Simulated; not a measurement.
# What PBE and r²SCAN cost for HfB6

The system is a crystal of composition HfB6. A run at the r²SCAN level (14 atoms, 6×6×8 k mesh) took 63 s, on 1 thread of an Arm Neoverse V2. Every run below took under five minutes.

Cell: 14 atoms, space group P4/mbm, edges of 5.643, 5.643 and 4.088 Å, angles of 90°, 9.30 Å³ per atom. Single points with forces and stress, run with an electronic-structure code. Settings: a 6×6×8 k mesh; no spin polarisation. Hardware for each run: 1 thread of an Arm Neoverse V2.

| Method | Basis | Gap (eV) | Pressure (GPa) | Largest force (eV/Å) | Wall time | Notes |
| --- | --- | --- | --- | --- | --- | --- |
| PBE | PAW, 420 eV | none | 0.0 | 0.001 | 2.0 min | also bands on a path, DOS, populations and fields on a grid |
| r²SCAN | PAW, 500 eV | none | −1.7 | 0.092 | 63 s |  |

No ratio is drawn from the two times, since the runs differ in settings.

The r²SCAN run was launched with `dft run input.yaml --threads 1 --pin off --max-ram 2560MiB --backend cpu --events-out ev --progress --plain --runs-dir out`.

Times are wall-clock times, each measured once on a host shared with other jobs, which makes it rough. The times of the program are those of a development build of December 2026. Results belong to these settings; their convergence is not shown here.
